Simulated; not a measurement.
# How long does PBE0 take for BSi2NH5SCl?

BSi2NH5SCl has 11 atoms, and is taken here as neutral and with spin multiplicity 1. A geometry optimisation at the PBE0-D4/STO-3G level (51 basis functions) needed 2.4 min, on 2 threads of an Arm Neoverse N1. Every run below took under five minutes.

Neighbour distances at the start include: Si–Cl 2.12 Å, Si–S 2.15 Å, Si–Si 2.31 Å, Si–N 1.74 Å. Geometry optimisations, computed with an electronic-structure code.

| Method | Basis | Energy (hartree) | Dipole (D) | Wall time | Hardware | Notes |
| --- | --- | --- | --- | --- | --- | --- |
| PBE-D4 | cc-pVDZ (125 functions) | −1519.31991 | 2.18 | 48 s | 2 threads, Intel Xeon Platinum 8488C (Sapphire Rapids) |  |
| PBE0-D4 | STO-3G (51 functions) | −1502.33463 | 2.45 | 2.4 min | 2 threads, Arm Neoverse N1 | unrestricted |

No cost ratio is given, since the runs differ in hardware and settings.

The PBE0-D4/STO-3G run was launched with `dft run input.yaml --threads 2 --pin off --max-ram 3072MiB --backend cpu --events-out ev --progress --plain --runs-dir out`.

Times are wall-clock times, each measured once on a host shared with other jobs, which makes it rough. The times of the program are those of a development build of December 2026. Unless noted, its times include a search for a lower state from other starts. Results belong to these settings; their convergence is not shown here.
